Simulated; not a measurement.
SiNH6OF: results and run times by method

SiNH6OF has 10 atoms, and is taken here as neutral and with spin multiplicity 1. A geometry optimisation at the B3LYP/def2-SVP level (90 basis functions) needed 12 s, on 2 threads of an Intel Xeon at 2.8 GHz (Skylake/Cascade Lake).

Neighbour distances at the start include: Si–F 1.66 Å, Si–O 1.65 Å, Si–H 1.47 to 1.48 Å, O–H 0.96 Å. No bond of normal length joins SiH3OF and NH3, which come within 2.18 Å. Geometry optimisation, computed with an electronic-structure code. Settings: def2-SVP (90 functions). B3LYP took 12 s on 2 threads of an Intel Xeon at 2.8 GHz (Skylake/Cascade Lake). Result: energy −522.76243 hartree, dipole 2.74 D.

Neighbour distances at the start include: Si–F 1.62 Å, Si–O 1.64 Å, Si–H 1.47 to 1.48 Å, O–H 0.95 Å. No bond of normal length joins SiH3OF and NH3, which come within 2.13 Å. Geometry optimisation, computed with an electronic-structure code. Settings: cc-pVDZ (90 functions). HF took 50 s on 1 thread of an Arm Neoverse V1. Result: energy −521.29422 hartree, dipole 3.76 D.

The B3LYP/def2-SVP run was launched with:
    dft run input.yaml --threads 2 --pin off --max-ram 3072MiB --backend cpu --events-out ev --progress --plain --runs-dir out

Times are wall-clock times, each measured once on a host shared with other jobs, which makes it rough. The program was a development build of December 2026, and later builds may differ in speed. Unless noted, its times include a search for a lower state from other starts. The results hold for the settings shown, and need not be converged.
